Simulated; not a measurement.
# Timings for NaN2OI: RPBE, RPA@PBE and more

NaN2OI has 5 atoms, and is taken here as neutral and with spin multiplicity 1. A run at the RPA@PBE/def2-TZVPD level (208 basis functions) needed 44 s, on 1 thread of an Intel Xeon at 2.5 GHz (Skylake/Cascade Lake).

Neighbour distances: Na–I 2.82 Å, Na–N 2.96 Å, N–O 1.14 Å, N–N 1.11 Å. Single points, computed with an electronic-structure code. Settings: def2-TZVPD (208 functions); core potential. Each run used 1 thread of an Intel Xeon at 2.5 GHz (Skylake/Cascade Lake).

| Method | Energy (hartree) | Correlation energy (hartree) | Wall time | Notes |
| --- | --- | --- | --- | --- |
| RPBE-D3(BJ) | −644.90578 | – | 20 s |  |
| r²SCAN50 | −644.68462 | – | 44 s |  |
| ωB97X | −644.81547 | – | 59 s |  |
| B2PLYP | −644.47421 | – | 47 s | 8 frozen orbitals |
| RPA@PBE | −644.11244 | −1.79818 | 44 s | 8 frozen orbitals |

No ratio to RPBE-D3(BJ) is drawn for the higher levels, because of possibly different loads on the hosts. A busy host probably lengthened the runs of RPBE-D3(BJ), r²SCAN50 and ωB97X.

The RPA@PBE run was launched with `dft run input.yaml --threads 1 --pin off --max-ram 2610MiB --events-out events.jsonl --progress --plain --runs-dir runs`.

Times are wall-clock times, each measured once on a shared host, where other jobs can slow it. The times of the program are those of a development build of December 2026. Unless noted, its times include a search for a lower state from other starts. The results hold for the settings shown, and need not be converged.
